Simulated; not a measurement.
# Mg63MoSi32: results and run times by method

The system is a supercell of composition Mg63MoSi32 with a charge of +2 per cell. A run at the HSE06 level (96 atoms, 1×1×1 shifted k mesh) finished in 55 s, on one NVIDIA GB200 GPU and 8 threads of an Arm Neoverse V2.

Cell: 96 atoms, edges of 12.649 Å, angles of 90°, 21.08 Å³ per atom. Single point with forces, populations and analysis of states, computed with an electronic-structure code. Settings: plane waves to 420 eV with PAW; a 1×1×1 shifted k mesh; no spin polarisation; symmetry off. HSE06 took 55 s on one NVIDIA GB200 GPU and 8 threads of an Arm Neoverse V2. Result: gap 0.46 eV, largest force 0.152 eV/Å.

Starting cell: 96 atoms, edges of 12.649 Å, angles of 90°, 21.08 Å³ per atom. Its atoms' positions may differ from those above. Relaxation of the atoms, run with an electronic-structure code. Further output: populations. Settings: plane waves to 420 eV with PAW; a 1×1×1 shifted k mesh; no spin polarisation; symmetry off. PBEsol took 5.9 s on one NVIDIA GB200 GPU and 8 threads of an Arm Neoverse V2. Result: no gap.

The HSE06 run was launched with `dft run in.yaml --threads 8 --pin off --max-ram 118750MiB --runs-dir r --events-out ev --progress --plain --backend cuda --devices 0, --max-vram 170GiB`.

Times are wall-clock times, each measured once on a shared host, where other jobs can slow it. Other jobs may have used the GPU too. The times of the program are those of a development build of December 2026. Gaps lie between the cell's highest filled and lowest empty level on the k mesh. The 1×1×1 mesh is coarse, and a denser one would cost more. Results belong to these settings; their convergence is not shown here.
